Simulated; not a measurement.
# How long does r²SCAN take for K2Ta?

The system is a crystal of composition K2Ta. A run at the r²SCAN level (6 atoms, 8×8×2 k mesh) needed 19 s, on 1 thread of an Intel Xeon 6975P-C (Granite Rapids). Every run below took under a minute.

Starting cell: 6 atoms, space group P4/nmm, edges of 3.796, 3.796 and 19.324 Å, angles of 90°, 46.41 Å³ per atom. Relaxation of cell and atoms, computed with an electronic-structure code. Further output: fields on a grid. Settings: plane waves to 420 eV with PAW; an 8×8×2 k mesh; no spin polarisation. PBE took 57 s on 1 thread of an Intel Xeon 6975P-C (Granite Rapids). Result: relaxed volume 45.32 Å³/atom, no gap.

Another cell: 6 atoms, space group P4/nmm, edges of 3.804, 3.804 and 18.789 Å, angles of 90°, 45.32 Å³ per atom. Single point with forces and stress, run with an electronic-structure code. Settings: plane waves to 500 eV with PAW; an 8×8×2 k mesh; no spin polarisation. r²SCAN took 19 s on 1 thread of an Intel Xeon 6975P-C (Granite Rapids). Result: no gap, pressure −0.4 GPa, largest force 0.013 eV/Å.

The r²SCAN run was launched with `dft run input.yaml --threads 1 --pin off --max-ram 2560MiB --backend cpu --events-out ev --progress --plain --runs-dir out`.

Each time is the wall time of a single run on a host shared with other jobs, which makes it rough. The program was a development build of December 2026, and later builds may differ in speed. Results belong to these settings; their convergence is not shown here.
